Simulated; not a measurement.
# Timings for C2HNaP2: HF and r²SCAN

C2HNaP2 (SMILES [Na][P]=c1cp1) has 6 atoms, and is taken here as neutral and with spin multiplicity 1. A run at the r²SCAN-D4/def2-SVP level (84 basis functions) needed 4.8 s, on 1 thread of an Intel Xeon at 2.5 GHz (Skylake/Cascade Lake). Every run below took under ten seconds.

Neighbour distances: Na–P 2.61 Å, C–P 1.65 to 1.92 Å, C–C 1.38 Å, C–H 1.08 Å. Single points, run with an electronic-structure code. Hardware for each run: 1 thread of an Intel Xeon at 2.5 GHz (Skylake/Cascade Lake).
- r²SCAN-D4 (def2-SVP, 84 functions; no search from other starts): 4.8 s; energy −921.26904 hartree
- HF (STO-3G, 38 functions): 0.81 s; energy −908.86398 hartree

No cost ratio is given, since the runs differ in settings.

The r²SCAN-D4/def2-SVP run was launched with `dft run input.yaml --threads 1 --pin off --max-ram 2610MiB --events-out events.jsonl --progress --plain --runs-dir runs`.

Times are wall-clock times, each measured once on a host shared with other jobs, which makes it rough. The times of the program are those of a development build of December 2026. Unless noted, its times include a search for a lower state from other starts. Results belong to these settings; their convergence is not shown here.
